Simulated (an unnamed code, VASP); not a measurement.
The cost of calculations on Ga2AsP

The system is a crystal of composition Ga2AsP. A run at the G₀W₀@PBEsol level (4 atoms, 6×6×6 k mesh) finished in 3.2 min in the unnamed code, on one NVIDIA H100 GPU and 2 threads of an AMD EPYC 7R13 (Zen 3).

Cell: 4 atoms, space group R3m, edges of 6.807 Å, angles of 33.6°, 21.46 Å³ per atom. Single points, run with the unnamed code. Settings: no spin polarisation.

Method       Basis        k mesh  Gap (eV)  Pressure (GPa)  Largest force (eV/Å)  Wall time  Hardware                                            Notes
PBE          PAW, 420 eV  8×8×8   1.00      2.7             0.037                 11 s       1 thread, Intel Xeon at 2.3 GHz                     also forces and stress
r²SCAN       PAW, 500 eV  8×8×8   1.46      0.0             0.016                 27 s       2 threads, Intel Xeon Platinum 8375C (Ice Lake)     also forces, stress and bands on a path
HSE06        PAW, 420 eV  6×6×6   1.86      0.7             0.027                 3.1 min    1 × NVIDIA H100 + 2 threads, AMD EPYC 7R13 (Zen 3)  also forces, stress and bands on a path
PBE0         PAW, 420 eV  6×6×6   2.48      0.4             0.025                 3.7 min    1 × NVIDIA H100 + 2 threads, AMD EPYC 7R13 (Zen 3)  also forces, stress and bands on a path
G₀W₀@PBEsol  PAW, 420 eV  6×6×6   1.65      –               –                     3.2 min    1 × NVIDIA H100 + 2 threads, AMD EPYC 7R13 (Zen 3)  636 empty bands; screening to 220 eV; contour deformation

No ratio to PBE is drawn for the higher levels, since the runs differ in hardware and settings. The 1.65 eV of G₀W₀@PBEsol is a quasiparticle gap; its starting point has 0.92 eV.

The cell is the same as above. Single points, run with VASP 6.6.1. Settings: no spin polarisation.

Method       Basis                               k mesh  Gap (eV)  Pressure (GPa)  Largest force (eV/Å)  Hardware                                                 Notes
PBE          PAW (As, Ga_d, P), 520 eV           8×8×8   0.99      2.7             0.054                 1 MPI rank, Intel Xeon Platinum 8488C (Sapphire Rapids)  also forces and stress
HSE06        PAW (As, Ga_d, P), 400 eV           3×3×3   1.95      0.9             0.057                 1 MPI rank, Intel Xeon Platinum 8375C (Ice Lake)         also forces and stress
G₀W₀@PBEsol  PAW (As_GW, Ga_d_GW, P_GW), 500 eV  4×4×4   1.79      –               –                     4 MPI ranks, Intel Xeon 6975P-C (Granite Rapids)         376 bands; screening to 150 eV; PRECFOCK = Fast

The 1.79 eV of G₀W₀@PBEsol is a quasiparticle gap; its starting point has 0.92 eV.

Starting cell: 8 atoms, space group R3m, edges of 3.926, 3.926 and 15.703 Å, angles of 60°, 21.39 Å³ per atom. Relaxations of cell and atoms, computed with the unnamed code. Further output: fields on a grid. Settings: a 9×9×8 k mesh; no spin polarisation.

Method  Basis                         Relaxed volume (Å³/atom)  Gap (eV)  Wall time  Hardware
PBE     PAW (an earlier set), 420 eV  22.25                     0.70      4.2 min    4 threads, Intel Xeon Platinum 8259CL (Cascade Lake)
r²SCAN  PAW (an earlier set), 500 eV  21.46                     1.46      6.3 min    4 threads, Intel Xeon Platinum 8488C (Sapphire Rapids)

No ratio is drawn from the two times, since the runs differ in hardware and settings.

The r²SCAN (relaxation) run was launched with:
    dft run input.yaml --threads 4 --pin off --max-ram 12288MiB --backend cpu --events-out ev --progress --plain --runs-dir out

Each time is the wall time of a single run on a host shared with other jobs, which makes it rough. Other jobs may have used the GPU too. The unnamed code was a development build of December 2026, and later builds may differ in speed. Gaps are read on the k mesh, which can miss the band edges. Results belong to these settings; their convergence is not shown here.
